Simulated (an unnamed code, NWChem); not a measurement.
# The cost of calculations on ZrH2O2IF

ZrH2O2IF (SMILES [OH][Zr]([OH])([F])[I]) has 7 atoms, and is taken here as neutral and with spin multiplicity 1. A run at the CCSD(T)/def2-TZVPP level (227 basis functions) needed 5.2 min in the unnamed code, on 4 threads of an Arm Neoverse V1.

Neighbour distances: Zr–I 2.75 Å, Zr–F 1.90 Å, Zr–O 1.90 Å, O–H 0.95 Å. Single points, run with the unnamed code. Settings: core potential. Each one ran with 4 threads of an Arm Neoverse V1.

| Method | Basis | Energy (hartree) | Correlation energy (hartree) | HOMO–LUMO gap (eV) | Dipole (D) | Wall time | Notes |
| --- | --- | --- | --- | --- | --- | --- | --- |
| LDA | def2-TZVPP (227 functions) | −594.44932 | – | 4.53 | – | 1.3 s |  |
| BLYP-D4 | def2-TZVPP (227 functions) | −596.58369 | – | 4.52 | – | 2.5 s |  |
| B97M-V | def2-TZVPP (227 functions) | −596.58907 | – | 5.09 | – | 9.5 s |  |
| r²SCAN-D4 | def2-TZVPP (227 functions) | −596.71111 | – | 5.07 | 3.87 | 5.5 s | also forces |
| HSE06-D4 | def2-TZVPP (227 functions) | −596.41307 | – | 5.79 | – | 3.6 s |  |
| PBE0-D4 | def2-TZVPP (227 functions) | −596.42661 | – | 6.56 | – | 2.9 s |  |
| r²SCANh-D4 | def2-TZVPP (227 functions) | −596.66794 | – | 5.79 | – | 5.5 s |  |
| B2PLYP | def2-TZVPP (227 functions) | −596.28453 | – | – | – | 6.5 s | 7 frozen orbitals |
| MP2 | def2-QZVPP (394 functions) | −595.82944 | −1.86395 | – | – | 14 s | 7 frozen orbitals |
| RPA@PBE | def2-TZVPP (227 functions) | −596.08346 | −2.21855 | – | – | 8.5 s | 7 frozen orbitals |
| CCSD(T) | def2-TZVPP (227 functions) | −595.54196 | −1.59388 | – | – | 5.2 min | 7 frozen orbitals |

On like hardware and at like settings, B2PLYP/def2-TZVPP took about 5.0 times as long as LDA/def2-TZVPP, RPA@PBE/def2-TZVPP about 6.5 times and CCSD(T)/def2-TZVPP about 240 times. No ratio to LDA/def2-TZVPP is drawn for r²SCAN-D4/def2-TZVPP or MP2/def2-QZVPP, since the runs differ in settings.

Neighbour distances: Zr–I 2.75 Å, Zr–F 1.90 Å, Zr–O 1.90 Å, O–H 0.95 Å. Single points with forces, run with NWChem 7.3.0. Each one ran with 1 thread of an AMD EPYC 9R14 (Zen 4).

| Method | Basis | Energy (hartree) | Correlation energy (hartree) | HOMO–LUMO gap (eV) | Dipole (D) | Notes |
| --- | --- | --- | --- | --- | --- | --- |
| HF | def2-SVP (109 functions) | −593.60880 | – | – | – | core potential |
| PBE0 | def2-SVP (109 functions) | −596.09057 | – | 6.61 | 4.19 | core potential |
| MP2 | STO-3G (71 functions) | −10601.40689 | −0.23246 | – | – | 35 frozen orbitals |

No ratio to HF/def2-SVP is drawn for PBE0/def2-SVP or MP2/STO-3G, since the runs differ in settings.

The CCSD(T)/def2-TZVPP run was launched with `dft run in.yaml --threads 4 --pin off --events-out ev --progress --plain --max-ram 10444MiB`.

Times are wall-clock times, each measured once on a host shared with other jobs, which makes it rough. The times of the unnamed code are those of a development build of December 2026. Unless noted, its times include a search for a lower state from other starts. The results hold for the settings shown, and need not be converged.
